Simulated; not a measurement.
# C2H4SeSi at 11 levels of theory: results, times and hardware

C2H4SeSi (SMILES C#C[Se][SiH3]) has 8 atoms, and is taken here as neutral and with spin multiplicity 1. A run at the CCSD(T)/def2-TZVPP level (208 basis functions) finished in 99 s, on 2 threads of an Arm Neoverse V2. Every run below took under five minutes.

Neighbour distances include: Si–Se 2.29 Å, C–Se 1.83 Å, C–C 1.20 Å, Si–H 1.48 Å. Single points, run with an electronic-structure code. Hardware for each run: 2 threads of an Arm Neoverse V2.

| Method | Basis | Energy (hartree) | Correlation energy (hartree) | HOMO–LUMO gap (eV) | Dipole (D) | Wall time | Notes |
| --- | --- | --- | --- | --- | --- | --- | --- |
| BLYP-D4 | def2-TZVPP (208 functions) | −2769.65596 | – | 4.30 | – | 2.5 s |  |
| revPBE-D4 | def2-TZVPP (208 functions) | −2769.37795 | – | 4.37 | – | 2.3 s |  |
| B97M-V | def2-TZVPP (208 functions) | −2769.12690 | – | 4.86 | – | 11 s |  |
| r²SCAN-D4 | def2-TZVPP (208 functions) | −2769.55178 | – | 4.86 | 1.08 | 6.0 s | also forces |
| CAM-B3LYP-D4 | def2-TZVPP (208 functions) | −2769.72616 | – | 8.52 | – | 4.1 s |  |
| HSE06-D4 | def2-TZVPP (208 functions) | −2769.12889 | – | 5.52 | – | 3.9 s |  |
| PBE0-D4 | def2-TZVPP (208 functions) | −2769.13737 | – | 6.28 | – | 3.4 s |  |
| B2PLYP | def2-TZVPP (208 functions) | −2769.07126 | – | – | – | 6.5 s | 16 frozen orbitals |
| MP2 | def2-QZVPP (393 functions) | −2767.91454 | −1.03062 | – | – | 21 s | 16 frozen orbitals |
| RPA@PBE | def2-TZVPP (208 functions) | −2767.90787 | −1.13740 | – | – | 4.9 s | 16 frozen orbitals |
| CCSD(T) | def2-TZVPP (208 functions) | −2767.58585 | −0.76135 | – | – | 99 s | 16 frozen orbitals |

With matching settings and hardware, B2PLYP/def2-TZVPP took about 2.6 times as long as BLYP-D4/def2-TZVPP, RPA@PBE/def2-TZVPP about 2.0 times and CCSD(T)/def2-TZVPP about 39 times. No ratio to BLYP-D4/def2-TZVPP is drawn for r²SCAN-D4/def2-TZVPP or MP2/def2-QZVPP, since the runs differ in settings.

The CCSD(T)/def2-TZVPP run was launched with `dft run in.yaml --threads 2 --pin off --events-out ev --progress --plain --max-ram 4352MiB`.

Times are wall-clock times, each measured once on a shared host, where other jobs can slow it. The times of the program are those of a development build of December 2026. Unless noted, its times include a search for a lower state from other starts. The results hold for the settings shown, and need not be converged.
